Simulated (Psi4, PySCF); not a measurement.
BNH6O: PBE, G₀W₀@BP86 and more

BNH6O (SMILES [NH3+][BH2-]O) has 9 atoms, and is taken here as neutral and with spin multiplicity 1. A run at the G₀W₀@BP86/def2-TZVPD level (168 basis functions) finished in PySCF, on 1 thread of an Arm Neoverse V1.

Neighbour distances include: B–O 1.41 Å, B–N 1.79 Å, O–H 0.96 Å, N–H 1.01 Å. Single points, run with Psi4 1.11. Settings: cc-pVDZ (72 functions).

Method  Energy (hartree)  Correlation energy (hartree)  HOMO–LUMO gap (eV)  Dipole (D)  Wall time  Hardware                                        Notes
BLYP    −158.41165        –                             5.45                4.82        15 s       1 thread, Intel Xeon 6975P-C (Granite Rapids)   also forces
r²SCAN  −158.39050        –                             6.79                4.95        25 s       1 thread, Intel Xeon 6975P-C (Granite Rapids)
HF      −157.53677        –                             15.04               5.01        5.4 s      1 thread, Intel Xeon Platinum 8375C (Ice Lake)  also forces
PBE0    −158.29615        –                             8.17                4.95        17 s       1 thread, Intel Xeon 6975P-C (Granite Rapids)   also forces
MP2     −158.01374        −0.47697                      –                   –           5.1 s      1 thread, Intel Xeon Platinum 8375C (Ice Lake)  3 frozen orbitals
CCSD    −158.04876        −0.51199                      –                   –           19 s       1 thread, Intel Xeon Platinum 8375C (Ice Lake)  3 frozen orbitals

On like hardware and at like settings, CCSD took about 3.7 times as long as MP2. MP2 gives 93 % of the correlation energy of CCSD.

The geometry is the same as above. Single points, computed with PySCF 2.14.0.

Method     Basis                         Energy (hartree)  HOMO–LUMO gap (eV)  Dipole (D)  Hardware                                       Notes
mPW1PW91   ccECP-cc-pVDZ (69 functions)  −32.44216         8.39                5.04        1 thread, Intel Xeon 6975P-C (Granite Rapids)  core potential
G₀W₀@BP86  def2-TZVPD (168 functions)    –                 10.56               –           1 thread, Arm Neoverse V1

The GW gap is that between quasiparticle levels.

Another geometry was used too. Neighbour distances include: B–O 1.43 Å, B–N 1.69 Å, O–H 0.96 Å, N–H 1.02 Å. NMR calculations, computed with PySCF 2.14.0 (with in-house routines). Settings: pcSseg-2 (192 functions); density fitting. Each run used 1 thread of an Arm Neoverse V1.

Method  Mean H shielding (ppm)  HOMO–LUMO gap (eV)
PBE     28.76                   4.74
PBE0    28.87                   6.96

The G₀W₀@BP86/def2-TZVPD run was launched with:
    OMP_NUM_THREADS=1 python run.py

Times are wall-clock times, each measured once on a shared host, where other jobs can slow it. The results hold for the settings shown, and need not be converged.
